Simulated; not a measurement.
How long does HSE06 take for TaSi7O16?

The system is a supercell of composition TaSi7O16 with a charge of +1 per cell. A run at the HSE06 level (24 atoms, 1×1×1 shifted k mesh) finished in 5.8 s, on 8 threads of an AMD EPYC 9R45 (Zen 5), building on an earlier run. Every run below took under ten seconds.

Cell: 24 atoms, edges of 8.726, 8.726 and 7.186 Å, angles of 65.7°, 65.7° and 48.6°, 15.27 Å³ per atom. Single points with forces, computed with an electronic-structure code. Settings: a 1×1×1 shifted k mesh; no spin polarisation. Hardware for each run: 8 threads of an AMD EPYC 9R45 (Zen 5).

Method  Basis                         Gap (eV)  Largest force (eV/Å)  Wall time  Notes
PBE     PAW (an earlier set), 550 eV  4.99      0.019                 1.2 s
r²SCAN  PAW (an earlier set), 500 eV  5.50      0.380                 1.8 s
HSE06   PAW (an earlier set), 420 eV  6.73      0.445                 5.8 s      started from an earlier run; also populations and analysis of states

No ratio to PBE is drawn for r²SCAN or HSE06, since the runs differ in settings.

The HSE06 run was launched with:
    dft run input.yaml --threads 8 --pin off --max-ram 18841MiB --backend cpu --events-out ev --progress --plain --runs-dir out

Each time is the wall time of a single run on a shared host, where other jobs can slow it. The times of the program are those of a development build of December 2026. Gaps lie between the cell's highest filled and lowest empty level on the k mesh. The 1×1×1 mesh is coarse, and a denser one would cost more. The results hold for the settings shown, and need not be converged.
